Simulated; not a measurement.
# How long does CCSDT(Q) take for BCl2?

BCl2 has 3 atoms, and is taken here as neutral and with spin multiplicity 6, which need not be its ground state. A run at the CCSDT(Q)/cc-pVDZ level (50 basis functions) needed 92 s, on 1 thread of an Arm Neoverse V2. Every run below took under five minutes.

Neighbour distances: B–Cl 1.84 Å. Single points, computed with an electronic-structure code. Settings: cc-pVDZ (50 functions); unrestricted. Each run used 1 thread of an Arm Neoverse V2.

| Method | Energy (hartree) | Correlation energy (hartree) | Wall time | Notes |
| --- | --- | --- | --- | --- |
| PBE | −944.34109 | – | 2.6 s |  |
| revPBE | −944.58387 | – | 2.5 s |  |
| r²SCAN | −944.67780 | – | 6.5 s |  |
| HF | −943.21258 | – | 2.6 s |  |
| B3LYP | −944.76362 | – | 2.6 s |  |
| PBE0 | −944.40243 | – | 3.5 s |  |
| ωB97M-V | −944.65295 | – | 30 s |  |
| B2PLYP | −944.39881 | – | 9.0 s | 11 frozen orbitals |
| MP2 | −943.50700 | −0.29441 | 8.0 s | no frozen orbitals |
| RPA@PBE | −943.71555 | −0.57374 | 7.0 s | 11 frozen orbitals |
| CCSD(T) | −943.54447 | −0.33189 | 24 s | 11 frozen orbitals |
| CCSDT(Q) | −943.55439 | −0.34180 | 92 s | 11 frozen orbitals |

No ratio to PBE is drawn for the higher levels, because of different settings or searches for a lower state. CCSDT(Q) lies 9.92 millihartree below CCSD(T). The T1 diagnostic reaches 0.083, so coupled cluster is less dependable here than usual.

The CCSDT(Q) run was launched with `dft run in.yaml --threads 1 --pin off --events-out ev --progress --plain --max-ram 2393MiB`.

Times are wall-clock times, each measured once on a host shared with other jobs, which makes it rough. The times of the program are those of a development build of December 2026. Unless noted, its times include a search for a lower state from other starts. Results belong to these settings; their convergence is not shown here.
